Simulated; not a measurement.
# CH3BOSe: results and run times by method

CH3BOSe (SMILES B[Se]C=O) has 7 atoms, and is taken here as neutral and with spin multiplicity 1. A run at the CCSD(T)/def2-TZVPP level (183 basis functions) finished in 2.0 min, on 2 threads of an Arm Neoverse V1. Every run below took under five minutes.

Neighbour distances include: C–Se 1.96 Å, B–Se 1.90 Å, C–O 1.18 Å, C–H 1.11 Å. Single points, computed with an electronic-structure code. Each one ran with 2 threads of an Arm Neoverse V1.

| Method | Basis | Energy (hartree) | Correlation energy (hartree) | HOMO–LUMO gap (eV) | Dipole (D) | Wall time | Notes |
| --- | --- | --- | --- | --- | --- | --- | --- |
| BLYP-D4 | def2-TZVPP (183 functions) | −2541.60021 | – | 3.65 | – | 3.2 s |  |
| revPBE-D4 | def2-TZVPP (183 functions) | −2541.36703 | – | 3.63 | – | 2.9 s |  |
| B97M-V | def2-TZVPP (183 functions) | −2541.13602 | – | 4.26 | – | 15 s |  |
| r²SCAN-D4 | def2-TZVPP (183 functions) | −2541.49912 | – | 4.12 | 1.70 | 7.5 s | also forces |
| HSE06-D4 | def2-TZVPP (183 functions) | −2541.13567 | – | 5.14 | – | 4.5 s |  |
| PBE0-D4 | def2-TZVPP (183 functions) | −2541.14009 | – | 5.91 | – | 4.1 s |  |
| r²SCANh-D4 | def2-TZVPP (183 functions) | −2541.48663 | – | 4.99 | – | 7.5 s |  |
| B2PLYP | def2-TZVPP (183 functions) | −2541.09935 | – | – | – | 7.0 s | 12 frozen orbitals |
| MP2 | def2-QZVPP (350 functions) | −2540.20540 | −1.09908 | – | – | 27 s | 12 frozen orbitals |
| RPA@PBE | def2-TZVPP (183 functions) | −2540.20052 | −1.20450 | – | – | 6.5 s | 12 frozen orbitals |
| CCSD(T) | def2-TZVPP (183 functions) | −2539.86766 | −0.81485 | – | – | 2.0 min | 12 frozen orbitals |

With matching settings and hardware, B2PLYP/def2-TZVPP took about 2.2 times as long as BLYP-D4/def2-TZVPP, RPA@PBE/def2-TZVPP about 2.1 times and CCSD(T)/def2-TZVPP about 38 times. No ratio to BLYP-D4/def2-TZVPP is drawn for r²SCAN-D4/def2-TZVPP or MP2/def2-QZVPP, since the runs differ in settings.

The CCSD(T)/def2-TZVPP run was launched with `dft run in.yaml --threads 2 --pin off --events-out ev --progress --plain --max-ram 4352MiB`.

Each time is the wall time of a single run on a host shared with other jobs, which makes it rough. The program was a development build of December 2026, and later builds may differ in speed. Unless noted, its times include a search for a lower state from other starts. The results hold for the settings shown, and need not be converged.
